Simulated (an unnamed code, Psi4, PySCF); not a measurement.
# PF3: results and run times by method

PF3 has 4 atoms, and is taken here as neutral and with spin multiplicity 1. A run at the CCSDT(Q)/cc-pV(T+d)Z level (129 basis functions) took 3.7 min in the unnamed code, on one NVIDIA H100 GPU and 2 threads of an AMD EPYC 7R13 (Zen 3).

Neighbour distances: P–F 1.59 Å. Single points, computed with the unnamed code.

| Method | Basis | Energy (hartree) | Correlation energy (hartree) | HOMO–LUMO gap (eV) | Wall time | Hardware | Notes |
| --- | --- | --- | --- | --- | --- | --- | --- |
| PBE | cc-pV(Q+d)Z (229 functions) | −640.72749 | – | 6.53 | 17 s | 1 × NVIDIA H100 + 2 threads, AMD EPYC 7R13 (Zen 3) |  |
| r²SCAN | cc-pV(Q+d)Z (229 functions) | −641.01564 | – | – | 14 s | 1 × NVIDIA H100 + 2 threads, AMD EPYC 7R13 (Zen 3) |  |
| HF | cc-pV(Q+d)Z (229 functions) | −639.33363 | – | – | 6.0 s | 1 thread, AMD EPYC 7R13 (Zen 3) | unrestricted |
| B3LYP | cc-pV(Q+d)Z (229 functions) | −641.18001 | – | – | 11 s | 1 × NVIDIA H100 + 2 threads, AMD EPYC 7R13 (Zen 3) |  |
| PBE0 | cc-pV(Q+d)Z (229 functions) | −640.74698 | – | 8.93 | 13 s | 1 × NVIDIA H100 + 2 threads, AMD EPYC 7R13 (Zen 3) |  |
| ωB97M-V | cc-pV(Q+d)Z (229 functions) | −641.08117 | – | 13.27 | 14 s | 1 × NVIDIA H100 + 2 threads, AMD EPYC 7R13 (Zen 3) |  |
| B2PLYP | cc-pV(Q+d)Z (229 functions) | −640.91424 | – | – | 13 s | 1 × NVIDIA H100 + 2 threads, AMD EPYC 7R13 (Zen 3) | 8 frozen orbitals |
| RPA@PBE | cc-pV(Q+d)Z (229 functions) | −640.77017 | −1.49849 | – | 18 s | 1 × NVIDIA H100 + 2 threads, AMD EPYC 7R13 (Zen 3) | 8 frozen orbitals |
| CCSD(T) | cc-pV(Q+d)Z (229 functions) | −640.34777 | −1.01413 | – | 4.5 s | 1 × NVIDIA H100 + 2 threads, AMD EPYC 7R13 (Zen 3) | 8 frozen orbitals |
| BCCD(T) | cc-pV(Q+d)Z (229 functions) | −640.34827 | −1.01463 | – | 15 s | 1 × NVIDIA H100 + 2 threads, AMD EPYC 7R13 (Zen 3) | 8 frozen orbitals |
| CCSDT(Q) | cc-pV(T+d)Z (129 functions) | −640.23275 | −0.93241 | – | 3.7 min | 1 × NVIDIA H100 + 2 threads, AMD EPYC 7R13 (Zen 3) | 8 frozen orbitals |
| CCSDTQ | STO-3G (24 functions) | −631.12883 | −0.10416 | – | 26 s | 1 thread, AMD EPYC 7R13 (Zen 3) | 8 frozen orbitals |
| full CI | STO-3G (24 functions) | −631.12882 | – | – | 0.74 s | 1 thread, AMD EPYC 7R13 (Zen 3) | 8 frozen orbitals |

No ratio to PBE/cc-pV(Q+d)Z is drawn for the higher levels, because of different hardware or settings or a GPU on a shared host. A busy host probably lengthened several of these runs.

Neighbour distances at the start: P–F 1.57 Å. Geometry optimisations, computed with the unnamed code.

| Method | Basis | Energy (hartree) | Correlation energy (hartree) | Dipole (D) | Wall time | Hardware | Notes |
| --- | --- | --- | --- | --- | --- | --- | --- |
| PBE-D4 | def2-TZVPP (135 functions) | −640.70974 | – | 1.01 | 12 s | 2 threads, Intel Xeon Platinum 8175M (Skylake) |  |
| r²SCAN-D4 | def2-TZVPP (135 functions) | −640.99655 | – | 0.89 | 14 s | 2 threads, Intel Xeon Platinum 8175M (Skylake) |  |
| B3LYP-D4 | def2-TZVPP (135 functions) | −641.16340 | – | 1.11 | 18 s | 2 threads, Intel Xeon Platinum 8175M (Skylake) |  |
| B2PLYP | def2-TZVPP (135 functions) | −640.86881 | – | – | 60 s | 2 threads, Intel Xeon Platinum 8175M (Skylake) | 8 frozen orbitals |
| MP2 | def2-TZVPP (135 functions) | −640.20663 | −0.88826 | – | 22 s | 2 threads, Intel Xeon at 2.7 GHz | 8 frozen orbitals |
| CCSD(T) | cc-pV(T+d)Z (129 functions) | −640.23235 | −0.92760 | – | 5.7 min | 8 threads, AMD EPYC (Zen 3) | 8 frozen orbitals |

No ratio to PBE-D4/def2-TZVPP is drawn for the higher levels, because of different hardware or settings or possibly different numbers of steps.

Neighbour distances: P–F 1.57 Å. Single points, computed with Psi4 1.11. Settings: 6-311+G** (96 functions).

| Method | Energy (hartree) | Correlation energy (hartree) | HOMO–LUMO gap (eV) | Dipole (D) | Notes |
| --- | --- | --- | --- | --- | --- |
| PBE | −640.63408 | – | 6.57 | 1.18 | also forces |
| r²SCAN | −640.91944 | – | 7.20 | 1.20 |  |
| HF | −639.22996 | – | 14.63 | 1.65 | also forces |
| PBE0 | −640.65090 | – | 8.90 | 1.34 | also forces |
| B2PLYP | −640.74191 | – | – | – | 8 frozen orbitals; density fitting for correlation |
| MP2 | −639.96314 | −0.73318 | – | – | 8 frozen orbitals |
| MP3 | −639.95276 | −0.72280 | – | – | 8 frozen orbitals |
| CCSD | −639.96818 | −0.73822 | – | – | 8 frozen orbitals |

MP2 gives 99 % of the correlation energy of CCSD.

The geometry is the same as just above. Single points, computed with PySCF 2.14.0. Settings: STO-3G (24 functions).

| Method | Energy (hartree) | Correlation energy (hartree) | HOMO–LUMO gap (eV) | Dipole (D) | Notes |
| --- | --- | --- | --- | --- | --- |
| PBE | −632.18510 | – | 7.90 | 0.47 |  |
| r²SCAN | −632.55906 | – | 8.65 | 0.63 |  |
| HF | −631.02071 | – | 20.19 | 1.26 |  |
| B3LYP | −632.61715 | – | 10.30 | 0.70 |  |
| B2PLYP | −632.17159 | – | – | – | 8 frozen orbitals |
| MP2 | −631.09669 | −0.07597 | – | – | 8 frozen orbitals |
| CISD | −631.11306 | −0.09234 | – | – | 8 frozen orbitals |
| CCSD(T) | −631.11997 | −0.09925 | – | – | 8 frozen orbitals |
| CCSDT(Q) | −631.12114 | −0.10043 | – | – | 8 frozen orbitals |

CCSDT(Q) lies 1.17 millihartree below CCSD(T).

The CCSDT(Q)/cc-pV(T+d)Z run was launched with `dft run in.yaml --threads 2 --pin off --events-out ev --progress --plain --max-ram 31488MiB --backend cuda --devices 0, --max-vram 37GiB`.

Each time is the wall time of a single run on a shared host, where other jobs can slow it. Other jobs may have used the GPU too. The unnamed code was a development build of December 2026, and later builds may differ in speed. Unless noted, its times include a search for a lower state from other starts. Results belong to these settings; their convergence is not shown here.
